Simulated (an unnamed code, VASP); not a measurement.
# Cd2ZnTe3 at 3 levels of theory: results, times and hardware

The system is a crystal of composition Cd2ZnTe3. A run at the r²SCAN level (6 atoms, 8×8×8 k mesh) finished in the unnamed code, on 1 thread of an Arm Neoverse V2.

Cell: 6 atoms, space group I-4m2, edges of 10.287 Å, angles of 154.4°, 154.4° and 36.6°, 33.92 Å³ per atom. Single points with forces and stress, run with VASP 6.6.1. Settings: an 8×8×8 k mesh; no spin polarisation.

| Method | Basis | Gap (eV) | Pressure (GPa) | Largest force (eV/Å) | Wall time | Hardware |
| --- | --- | --- | --- | --- | --- | --- |
| PBE | PAW (Cd, Te, Zn), 520 eV | 0.66 | 0.1 | 0.005 | 25 min | 1 MPI rank, AMD EPYC 9R45 (Zen 5) |
| RPBE | PAW (Cd, Te, Zn), 500 eV | 0.80 | 1.6 | 0.014 | 26 min | 1 MPI rank, Intel Xeon |

No cost ratio is given, since the runs differ in hardware and settings.

Another cell: 6 atoms, space group I-4m2, edges of 10.276 Å, angles of 154.3°, 154.3° and 36.6°, 33.89 Å³ per atom. Single point with forces and stress, computed with the unnamed code. Settings: plane waves to 500 eV with PAW; an 8×8×8 k mesh; no spin polarisation; r²SCAN. Result: gap 1.17 eV, pressure −1.2 GPa, largest force 0.018 eV/Å.

The r²SCAN run was launched with `dft run input.yaml --threads 1 --pin off --max-ram 2560MiB --backend cpu --events-out ev --progress --plain --runs-dir out`.

Each time is the wall time of a single run on a shared host, where other jobs can slow it. Gaps are read on the k mesh, which can miss the band edges. Results belong to these settings; their convergence is not shown here.
